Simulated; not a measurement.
# How long does CCSD(T) take for CH5AlBO?

CH5AlBO (SMILES [BH2][AlH][CH]=[OH+]) has 9 atoms, and is taken here with a charge of +1 and with spin multiplicity 1. A run at the CCSD(T)/def2-TZVPP level (205 basis functions) took 47 s, on 2 threads of an Arm Neoverse V2. Every run below took under a minute.

Neighbour distances include: Al–C 2.07 Å, Al–B 2.12 Å, C–O 1.27 Å, Al–H 1.57 Å. Single points, computed with an electronic-structure code. Settings: def2-TZVPP (205 functions). Each one ran with 2 threads of an Arm Neoverse V2.
- PBE-D4: 2.0 s; energy −382.98951 hartree
- r²SCAN-D4: 3.7 s; energy −383.19222 hartree
- B3LYP-D4: 2.4 s; energy −383.34535 hartree
- PBE0-D4: 2.2 s; energy −383.02183 hartree, HOMO–LUMO gap 4.25 eV
- ωB97M-V: 8.5 s; energy −383.22442 hartree
- CCSD(T) (8 frozen orbitals): 47 s; energy −382.57899 hartree, correlation energy −0.60477 hartree

On like hardware and at like settings, r²SCAN-D4 took about 1.8 times as long as PBE-D4, ωB97M-V about 4.2 times and CCSD(T) about 23 times.

The CCSD(T) run was launched with `dft run in.yaml --threads 2 --pin off --events-out ev --progress --plain --max-ram 4352MiB`.

Each time is the wall time of a single run on a host shared with other jobs, which makes it rough. The times of the program are those of a development build of December 2026. Unless noted, its times include a search for a lower state from other starts. Results belong to these settings; their convergence is not shown here.
